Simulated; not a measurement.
# How long does PBE0 take for C3H9ClHf?

C3H9ClHf has 14 atoms, and is taken here with a charge of −1 and with spin multiplicity 2. A run at the PBE0/def2-SVPD level (194 basis functions) took 20 s, on 2 threads of an Arm Neoverse V1. Every run below took under five minutes.

Neighbour distances: Hf–Cl 2.36 Å, Hf–C 2.20 Å, C–H 1.10 Å. Single point with forces, run with an electronic-structure code. Settings: def2-TZVPP (317 functions); unrestricted; core potential. r²SCAN0 took 3.6 min on 4 threads of an Arm Neoverse V2. Result: energy −627.93575 hartree.

Another geometry was used too. Neighbour distances: Hf–Cl 2.37 Å, Hf–C 2.20 Å, C–H 1.11 Å. Single point, run with an electronic-structure code. Settings: def2-SVPD (194 functions); unrestricted; no search from other starts; core potential. PBE0 took 20 s on 2 threads of an Arm Neoverse V1. Result: energy −627.46924 hartree.

The PBE0/def2-SVPD run was launched with `dft run input.yaml --threads 2 --pin off --max-ram 6090MiB --events-out events.jsonl --progress --plain --runs-dir runs`.

Times are wall-clock times, each measured once on a shared host, where other jobs can slow it. The program was a development build of December 2026, and later builds may differ in speed. Unless noted, its times include a search for a lower state from other starts. Results belong to these settings; their convergence is not shown here.
